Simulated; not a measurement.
# What PBE and CCSD(T) cost for CH4FGaGe

CH4FGaGe (SMILES [F][GeH]1[CH2][GaH]1) has 8 atoms, and is taken here as neutral and with spin multiplicity 1. A run at the CCSD(T)/def2-TZVPP level (214 basis functions) finished in 1.8 min, on 4 threads of an Arm Neoverse V2.

Neighbour distances include: Ga–Ge 2.39 Å, Ge–F 1.75 Å, Ge–C 1.99 Å, Ga–C 1.99 Å. Single points, computed with an electronic-structure code. Each run used 4 threads of an Arm Neoverse V2.

| Method | Basis | Energy (hartree) | Correlation energy (hartree) | HOMO–LUMO gap (eV) | Dipole (D) | Wall time | Notes |
| --- | --- | --- | --- | --- | --- | --- | --- |
| PBE-D4 | def2-TZVPP (214 functions) | −4141.50175 | – | 2.19 | 2.85 | 1.9 s | also forces |
| r²SCAN-D4 | def2-TZVPP (214 functions) | −4142.16916 | – | 2.61 | 2.97 | 4.0 s | also forces |
| PBE0-D4 | def2-TZVPP (214 functions) | −4141.59693 | – | 3.96 | – | 2.6 s |  |
| ωB97M-V | def2-TZVPP (214 functions) | −4141.98010 | – | 7.69 | 3.11 | 10 s | also forces |
| ωB97X-V | def2-TZVPP (214 functions) | −4141.83615 | – | 8.04 | – | 6.5 s |  |
| B2PLYP | def2-TZVPP (214 functions) | −4141.42611 | – | – | – | 4.4 s | 20 frozen orbitals |
| MP2 | def2-QZVPP (412 functions) | −4139.81479 | −1.44489 | – | – | 16 s | 20 frozen orbitals |
| CCSD(T) | def2-TZVPP (214 functions) | −4139.22765 | −0.94647 | – | – | 1.8 min | 20 frozen orbitals |

At the same numerical settings on the same kind of machine, r²SCAN-D4/def2-TZVPP took about 2.0 times as long as PBE-D4/def2-TZVPP, and ωB97M-V/def2-TZVPP about 5.1 times. No ratio to PBE-D4/def2-TZVPP is drawn for the other higher levels, since the runs differ in settings.

The CCSD(T)/def2-TZVPP run was launched with `dft run in.yaml --threads 4 --pin off --events-out ev --progress --plain --max-ram 10444MiB`.

Each time is the wall time of a single run on a host shared with other jobs, which makes it rough. The times of the program are those of a development build of December 2026. Unless noted, its times include a search for a lower state from other starts. The results hold for the settings shown, and need not be converged.
